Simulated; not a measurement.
K5H6 at 9 levels of theory: results, times and hardware

K5H6 has 11 atoms, and is taken here with a charge of −1 and with spin multiplicity 1. A run at the CCSD(T)/def2-SVPD level (183 basis functions) needed 1.8 min, on 4 threads of an Arm Neoverse V1, building on an earlier run. Every run below took under five minutes.

Neighbour distances: K–K 3.59 to 4.93 Å, K–H 2.58 to 2.90 Å. Single points, run with an electronic-structure code. Settings: no search from other starts. Each run used 4 threads of an Arm Neoverse V1.

Method     Basis                       Energy (hartree)  Correlation energy (hartree)  HOMO–LUMO gap (eV)  Wall time  Notes
LDA        def2-TZVPD (234 functions)  −2994.42783       –                             2.22                3.0 s      started from an earlier run
BLYP-D4    def2-TZVPD (234 functions)  −3003.18786       –                             2.04                8.0 s      started from an earlier run
r²SCAN-D4  def2-TZVPD (234 functions)  −3003.00208       –                             2.66                13 s       started from an earlier run
HF         STO-3G (71 functions)       −2968.47695       –                             9.20                0.40 s
PBE0-D4    def2-TZVPD (234 functions)  −3002.33440       –                             3.35                13 s       started from an earlier run
ωB97X-V    def2-TZVPD (234 functions)  −3002.78981       –                             6.22                28 s       started from an earlier run
B2GP-PLYP  6-31G* (172 functions)      −3001.88564       –                             –                   13 s       25 frozen orbitals
MP2        def2-TZVPD (234 functions)  −3000.13209       −0.94657                      –                   7.0 s      25 frozen orbitals; started from an earlier run
CCSD(T)    def2-SVPD (183 functions)   −2999.27554       −0.47661                      –                   1.8 min    25 frozen orbitals; started from an earlier run

No ratio to LDA/def2-TZVPD is drawn for the higher levels, because of different settings or a start from an earlier run. The highest filled level lies above zero in at least one run, where the extra charge is then held only by the finite basis.

The CCSD(T)/def2-SVPD run was launched with:
    dft run in.yaml --threads 4 --pin off --events-out ev --progress --plain --max-ram 4787MiB

Each time is the wall time of a single run on a shared host, where other jobs can slow it. The times of the program are those of a development build of December 2026. Results belong to these settings; their convergence is not shown here.
